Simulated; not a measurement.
# Timings for CuAsH4S: PBE, PBE0 and more

CuAsH4S has 7 atoms, and is taken here as neutral and with spin multiplicity 3, which need not be its ground state. A run at the PBE0-D4/def2-TZVP level (154 basis functions) needed 13 s, on 4 threads of an Arm Neoverse V2. Every run below took under a minute.

Neighbour distances: Cu–As 2.31 Å, Cu–S 2.16 Å, As–H 1.52 Å, S–H 1.36 Å. Single points, run with an electronic-structure code. Settings: def2-TZVP (154 functions); unrestricted; no search from other starts. Hardware for each run: 4 threads of an Arm Neoverse V2.

| Method | Energy (hartree) | Wall time | Notes |
| --- | --- | --- | --- |
| PBE-D4 | −4276.16104 | 4.0 s | started from an earlier run |
| r²SCAN-D4 | −4276.85611 | 21 s | started from an earlier run |
| PBE0-D4 | −4276.24173 | 13 s |  |

No ratio to PBE-D4 is drawn for r²SCAN-D4 or PBE0-D4, because of different settings or a start from an earlier run.

The PBE0-D4 run was launched with `dft run in.yaml --threads 4 --pin off --events-out ev --progress --plain --max-ram 3916MiB`.

Times are wall-clock times, each measured once on a shared host, where other jobs can slow it. The program was a development build of December 2026, and later builds may differ in speed. The results hold for the settings shown, and need not be converged.
